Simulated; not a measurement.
# SiH2TeS at 7 levels of theory: results, times and hardware

SiH2TeS (SMILES [SiH2]1S[Te]1) has 5 atoms, and is taken here as neutral and with spin multiplicity 1. A run at the CCSD(T)/def2-TZVPP level (162 basis functions) finished in 17 s, on 2 threads of an Arm Neoverse V1. Every run below took under a minute.

Neighbour distances: Te–S 2.48 Å, Si–Te 2.45 Å, Si–S 2.10 Å, Si–H 1.48 Å. Single points, computed with an electronic-structure code. Settings: def2-TZVPP (162 functions); core potential. Each run used 2 threads of an Arm Neoverse V1.

| Method | Energy (hartree) | Correlation energy (hartree) | HOMO–LUMO gap (eV) | Wall time | Notes |
| --- | --- | --- | --- | --- | --- |
| PBE-D4 | −956.65391 | – | – | 1.8 s |  |
| r²SCAN-D4 | −957.02615 | – | – | 4.4 s |  |
| B3LYP-D4 | −957.10719 | – | – | 2.6 s |  |
| PBE0-D4 | −956.72953 | – | 3.68 | 2.7 s |  |
| ωB97M-V | −956.89901 | – | – | 9.5 s |  |
| CCSD(T) | −955.46861 | −0.78036 | – | 17 s | 14 frozen orbitals |

With matching settings and hardware, r²SCAN-D4 took about 2.4 times as long as PBE-D4, ωB97M-V about 5.3 times and CCSD(T) about 9.5 times.

Neighbour distances at the start: Te–S 2.55 Å, Si–Te 2.49 Å, Si–S 2.13 Å, Si–H 1.50 Å. Geometry optimisation, computed with an electronic-structure code. Settings: def2-TZVP; core potential. MP2 took 48 s on 1 thread of an Arm Neoverse V2. Result: energy −955.42920 hartree, correlation energy −0.74132 hartree.

The CCSD(T)/def2-TZVPP run was launched with `dft run in.yaml --threads 2 --pin off --events-out ev --progress --plain --max-ram 4352MiB`.

Times are wall-clock times, each measured once on a shared host, where other jobs can slow it. The times of the program are those of a development build of December 2026. Unless noted, its times include a search for a lower state from other starts. Results belong to these settings; their convergence is not shown here.
